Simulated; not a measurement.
# How long does r²SCAN take for C3H5Mg?

C3H5Mg (SMILES C[C]=[CH][MgH]) has 9 atoms, and is taken here as neutral and with spin multiplicity 2. A run at the r²SCAN-D4/def2-SVP level (85 basis functions) took 2.2 s, on 2 threads of an Arm Neoverse V2.

Neighbour distances: Mg–C 2.26 Å, C–C 1.24 to 1.45 Å, Mg–H 1.76 Å, C–H 1.07 to 1.13 Å. Single points, computed with an electronic-structure code. Settings: unrestricted. Each run used 2 threads of an Arm Neoverse V2.

| Method | Basis | Energy (hartree) | Wall time | Notes |
| --- | --- | --- | --- | --- |
| r²SCAN-D4 | def2-SVP (85 functions) | −317.01469 | 2.2 s | no search from other starts |
| HF | STO-3G (29 functions) | −312.04765 | 0.12 s |  |

No cost ratio is given, since the runs differ in settings. ⟨S²⟩ of the unrestricted determinant reaches 0.99, against 0.75 for a pure spin state.

The r²SCAN-D4/def2-SVP run was launched with `dft run input.yaml --threads 2 --pin off --max-ram 4350MiB --events-out events.jsonl --progress --plain --runs-dir runs`.

Times are wall-clock times, each measured once on a host shared with other jobs, which makes it rough. The program was a development build of December 2026, and later builds may differ in speed. Unless noted, its times include a search for a lower state from other starts. Results belong to these settings; their convergence is not shown here.
